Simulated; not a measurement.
# Timings for C6H7NS: r²SCAN, CCSD(T) and more

C6H7NS (SMILES Cc1cncc(S)c1) has 15 atoms, and is taken here as neutral and with spin multiplicity 1. A run at the CCSD(T)/def2-SVP level (151 basis functions) needed 98 s, on 2 threads of an Arm Neoverse V1.

Neighbour distances include: C–S 1.76 Å, C–N 1.32 to 1.33 Å, C–C 1.40 to 1.50 Å, S–H 1.35 Å. Single points, run with an electronic-structure code. Each one ran with 2 threads of an Arm Neoverse V1.
- MP2 (def2-TZVPP, 357 functions; 12 frozen orbitals): 29 s; energy −684.70522 hartree, correlation energy −1.33409 hartree
- CCSD(T) (def2-SVP, 151 functions; 12 frozen orbitals): 98 s; energy −684.10471 hartree, correlation energy −1.18599 hartree

No cost ratio is given, since the runs differ in settings.

Another geometry was used too. Neighbour distances include: C–S 1.76 Å, C–N 1.32 Å, C–C 1.39 to 1.50 Å, S–H 1.33 Å. Single point, computed with an electronic-structure code. Settings: def2-SVP (151 functions); no search from other starts. r²SCAN-D4 took 5.1 s on 2 threads of an Arm Neoverse V1. Result: energy −685.26440 hartree, HOMO–LUMO gap 4.19 eV.

The CCSD(T)/def2-SVP run was launched with `dft run input.yaml --threads 2 --pin off --max-ram 5220MiB --events-out events.jsonl --progress --plain --runs-dir runs`.

Times are wall-clock times, each measured once on a host shared with other jobs, which makes it rough. The times of the program are those of a development build of December 2026. Unless noted, its times include a search for a lower state from other starts. Results belong to these settings; their convergence is not shown here.
